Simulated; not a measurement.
How long does r²SCAN take for Rb2ZnF4?

The system is a crystal of composition Rb2ZnF4. A relaxation of cell and atoms at the r²SCAN+rVV10 level (7 atoms, 6×6×6 k mesh) finished in 6.0 min, on 4 threads of an Intel Xeon at 2.5 GHz (Skylake/Cascade Lake). Every run below took under ten minutes.

Starting cell: 7 atoms, space group I-42m, edges of 6.456 Å, angles of 120°, 120° and 90°, 27.19 Å³ per atom. Relaxation of cell and atoms, computed with an electronic-structure code. Further output: fields on a grid. Settings: plane waves to 500 eV with PAW; a 6×6×6 k mesh; no spin polarisation. r²SCAN+rVV10 took 6.0 min on 4 threads of an Intel Xeon at 2.5 GHz (Skylake/Cascade Lake). Result: relaxed volume 24.22 Å³/atom, gap 4.80 eV.

Starting cell: 7 atoms, space group P1, edges of 6.440, 6.464 and 6.430 Å, angles of 120.9°, 118.8° and 90°, 27.17 Å³ per atom. Relaxation of cell and atoms, run with an electronic-structure code. Settings: plane waves to 420 eV with PAW; a 4×4×4 k mesh; no spin polarisation. PBEsol took 87 s on 4 threads of an Intel Xeon at 2.5 GHz (Skylake/Cascade Lake). Result: relaxed volume 27.10 Å³/atom, gap 4.67 eV.

The r²SCAN+rVV10 run was launched with:
    dft run input.yaml --threads 4 --pin off --max-ram 4608MiB --backend cpu --events-out ev --progress --plain --runs-dir out

Each time is the wall time of a single run on a shared host, where other jobs can slow it. The program was a development build of December 2026, and later builds may differ in speed. Gaps are read on the k mesh, which can miss the band edges. The results hold for the settings shown, and need not be converged.
